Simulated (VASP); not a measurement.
# Timings for AlSi16C15H: PBE, HSE06 and more

The system is a supercell of composition AlSi16C15H with a charge of +1 per cell. A run at the HSE06 level (33 atoms, 1×1×1 shifted k mesh) took 9.5 min in VASP, with 1 MPI rank on an AMD EPYC (Zen 5). Every run below took under ten minutes.

Cell: 33 atoms, edges of 6.188, 6.188 and 10.129 Å, angles of 90°, 90° and 120°, 10.18 Å³ per atom. Single points with forces, stress and populations, run with VASP 6.6.1. Settings: spin-polarised; total moment held.
- PBE (plane waves to 520 eV with PAW (Al, C, H, Si); 1×1×1 mesh; also fields on a grid): 2.0 min with 1 MPI rank on an Intel Xeon; largest force 3.745 eV/Å, net moment 1.00 μB
- r²SCAN (plane waves to 580 eV with PAW (Al, C, H, Si); 1×1×1 shifted mesh; symmetry off): 5.7 min with 1 MPI rank on an AMD EPYC (Zen 5); largest force 0.283 eV/Å, net moment 1.00 μB
- HSE06 (plane waves to 520 eV with PAW (Al, C, H, Si); 1×1×1 shifted mesh; PRECFOCK = Fast; symmetry off; also field gradients): 9.5 min with 1 MPI rank on an AMD EPYC (Zen 5); largest force 0.206 eV/Å, net moment 1.00 μB

No ratio to PBE is drawn for r²SCAN or HSE06, since the runs differ in hardware and settings. The times of r²SCAN and HSE06 include a first step with PBE, which took 1.9 min and 85 s.

Each step of the HSE06 run was launched with `mpirun -np 1 vasp_std > vasp.out`.

Each time is the wall time of a single run on a shared host, where other jobs can slow it. The 1×1×1 mesh is coarse, and a denser one would cost more. Results belong to these settings; their convergence is not shown here.
